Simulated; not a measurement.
What PBE and RPA@PBE cost for Ti2F2

Ti2F2 has 4 atoms, and is taken here as neutral and with spin multiplicity 1. A run at the RPA@PBE/def2-TZVP level (152 basis functions) finished in 3.3 s, on 4 threads of an Arm Neoverse V1, building on an earlier run.

Neighbour distances: Ti–Ti 1.97 Å, Ti–F 1.98 Å. Single points, computed with an electronic-structure code. Settings: no search from other starts. Each one ran with 4 threads of an Arm Neoverse V1.

Method        Basis                      Energy (hartree)  Correlation energy (hartree)  HOMO–LUMO gap (eV)  Wall time  Notes
PBE-D4        def2-TZVP (152 functions)  −1898.12766       –                             0.88                1.8 s      started from an earlier run
revPBE-D4     def2-TZVP (152 functions)  −1898.48896       –                             0.95                1.8 s      started from an earlier run
B97M-V        def2-TZVP (152 functions)  −1898.22388       –                             1.29                8.0 s      started from an earlier run
r²SCAN-D4     def2-TZVP (152 functions)  −1898.59093       –                             1.25                4.2 s      started from an earlier run
HF            6-31G (72 functions)       −1895.45963       –                             6.01                1.3 s
CAM-B3LYP-D4  def2-TZVP (152 functions)  −1898.71670       –                             4.56                3.2 s      started from an earlier run
PBE0-D4       def2-TZVP (152 functions)  −1898.11532       –                             2.93                2.6 s      started from an earlier run
ωB97X-V       def2-TZVP (152 functions)  −1898.36475       –                             6.06                11 s       started from an earlier run
MP2           def2-TZVP (152 functions)  −1896.90426       −1.19014                      –                   11 s       12 frozen orbitals; started from an earlier run
RPA@PBE       def2-TZVP (152 functions)  −1897.49930       −1.92909                      –                   3.3 s      12 frozen orbitals; started from an earlier run

No ratio to PBE-D4/def2-TZVP is drawn for the higher levels, because of a start from an earlier run.

The RPA@PBE/def2-TZVP run was launched with:
    dft run in.yaml --threads 4 --pin off --events-out ev --progress --plain --max-ram 3916MiB

Each time is the wall time of a single run on a host shared with other jobs, which makes it rough. The program was a development build of December 2026, and later builds may differ in speed. The results hold for the settings shown, and need not be converged.
